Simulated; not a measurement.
LiMgGeNH: results and run times by method

LiMgGeNH has 5 atoms, and is taken here as neutral and with spin multiplicity 2. A run at the r²SCAN-D4/def2-SVP level (78 basis functions) finished in 5.7 s, on 1 thread of an Arm Neoverse V2.

Neighbour distances include: Ge–N 1.65 Å, Li–Ge 2.90 Å, Mg–N 1.94 Å, Li–Mg 2.71 Å. Single points, computed with an electronic-structure code. Settings: unrestricted. Hardware for each run: 1 thread of an Arm Neoverse V2.

Method     Basis                    Energy (hartree)  Wall time  Notes
r²SCAN-D4  def2-SVP (78 functions)  −2339.47412       5.7 s      no search from other starts
HF         STO-3G (38 functions)    −2310.54789       1.2 s

No cost ratio is given, since the runs differ in settings. ⟨S²⟩ of the unrestricted determinant reaches 1.12, against 0.75 for a pure spin state.

The r²SCAN-D4/def2-SVP run was launched with:
    dft run input.yaml --threads 1 --pin off --max-ram 2610MiB --events-out events.jsonl --progress --plain --runs-dir runs

Times are wall-clock times, each measured once on a shared host, where other jobs can slow it. The times of the program are those of a development build of December 2026. Unless noted, its times include a search for a lower state from other starts. The results hold for the settings shown, and need not be converged.
